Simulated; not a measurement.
# How long does r²SCAN take for RbPH4O5?

The system is a periodic cell of composition RbPH4O5. A run at the r²SCAN level (44 atoms, 3×3×3 k mesh) needed 2.5 min, on 1 thread of an Intel Xeon Platinum 8259CL (Cascade Lake). Every run below took under five minutes.

Cell: 44 atoms, space group P2_1/c, edges of 7.341, 7.829 and 9.576 Å, angles of 90°, 104.1° and 90°, 12.13 Å³ per atom. Single points with forces, stress, populations and field gradients, computed with an electronic-structure code. Settings: a 3×3×3 k mesh; no spin polarisation. Each run used 1 thread of an Intel Xeon Platinum 8259CL (Cascade Lake).

| Method | Basis | Gap (eV) | Pressure (GPa) | Largest force (eV/Å) | Wall time | Notes |
| --- | --- | --- | --- | --- | --- | --- |
| PBE | PAW, 420 eV | 5.22 | 0.3 | 0.173 | 79 s | also fields on a grid |
| r²SCAN | PAW, 500 eV | 5.80 | −3.3 | 0.683 | 2.5 min |  |

No ratio is drawn from the two times, since the runs differ in settings.

The r²SCAN run was launched with `dft run input.yaml --threads 1 --pin off --max-ram 2560MiB --backend cpu --events-out ev --progress --plain --runs-dir out`.

Each time is the wall time of a single run on a shared host, where other jobs can slow it. The times of the program are those of a development build of December 2026. Gaps are read on the k mesh, which can miss the band edges. Results belong to these settings; their convergence is not shown here.
